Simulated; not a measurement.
# What PBE and r²SCAN cost for SrIr2B2

The system is a crystal of composition SrIr2B2. A run at the r²SCAN level (5 atoms, 12×12×12 k mesh) took 54 s, on 1 thread of an Arm Neoverse V1. Every run below took under five minutes.

Cell: 5 atoms, space group I4/mmm, edges of 6.012 Å, angles of 141.8°, 141.8° and 55.1°, 16.51 Å³ per atom. Single points with forces and stress, run with an electronic-structure code. Settings: a 12×12×12 k mesh; no spin polarisation. Hardware for each run: 1 thread of an Arm Neoverse V1.

| Method | Basis | Gap (eV) | Pressure (GPa) | Largest force (eV/Å) | Wall time | Notes |
| --- | --- | --- | --- | --- | --- | --- |
| PBE | PAW, 420 eV | none | 0.0 | 0.001 | 2.1 min | also bands on a path, DOS, Bader charges, populations and fields on a grid |
| r²SCAN | PAW, 500 eV | none | −2.4 | 0.210 | 54 s |  |

No cost ratio is given, since the runs differ in settings.

Starting cell: 5 atoms, space group I4/mmm, edges of 3.880, 3.880 and 6.257 Å, angles of 71.9°, 71.9° and 90°, 16.93 Å³ per atom. Relaxation of cell and atoms, computed with an electronic-structure code. Further output: DOS, Bader charges, populations and fields on a grid. Settings: plane waves to 500 eV with PAW; a 7×7×7 k mesh; no spin polarisation; started from an earlier run. r²SCAN took 91 s on 2 threads of an Arm Neoverse V2. Result: relaxed volume 16.30 Å³/atom, no gap.

The r²SCAN (single point) run was launched with `dft run input.yaml --threads 1 --pin off --max-ram 2560MiB --backend cpu --events-out ev --progress --plain --runs-dir out`.

Times are wall-clock times, each measured once on a host shared with other jobs, which makes it rough. The times of the program are those of a development build of December 2026. Results belong to these settings; their convergence is not shown here.
